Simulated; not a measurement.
# C4H7B2N: results and run times by method

C4H7B2N (SMILES Bc1cccn1B) has 14 atoms, and is taken here as neutral and with spin multiplicity 1. A run at the CCSD(T)/def2-SVP level (133 basis functions) needed 25 s, on 2 threads of an Intel Xeon Platinum 8259CL (Cascade Lake).

Neighbour distances include: C–N 1.38 to 1.43 Å, C–C 1.38 to 1.42 Å, B–N 1.43 Å, B–C 1.52 Å. Single points, computed with an electronic-structure code. Each one ran with 2 threads of an Intel Xeon Platinum 8259CL (Cascade Lake).
- MP2 (def2-TZVPP, 315 functions; 7 frozen orbitals): 14 s; energy −260.49333 hartree, correlation energy −1.03374 hartree
- CCSD(T) (def2-SVP, 133 functions; 7 frozen orbitals): 25 s; energy −260.11686 hartree, correlation energy −0.94011 hartree

No ratio is drawn from the two times, since the runs differ in settings.

Another geometry was used too. Neighbour distances include: C–N 1.37 to 1.40 Å, C–C 1.36 to 1.41 Å, B–N 1.41 Å, B–C 1.52 Å. Single point, run with an electronic-structure code. Settings: def2-SVP (133 functions); no search from other starts. r²SCAN-D4 took 2.7 s on 2 threads of an Intel Xeon Platinum 8259CL (Cascade Lake). Result: energy −260.72984 hartree, HOMO–LUMO gap 3.68 eV.

The CCSD(T)/def2-SVP run was launched with `dft run input.yaml --threads 2 --pin off --max-ram 5220MiB --events-out events.jsonl --progress --plain --runs-dir runs`.

Each time is the wall time of a single run on a host shared with other jobs, which makes it rough. The program was a development build of December 2026, and later builds may differ in speed. Unless noted, its times include a search for a lower state from other starts. The results hold for the settings shown, and need not be converged.
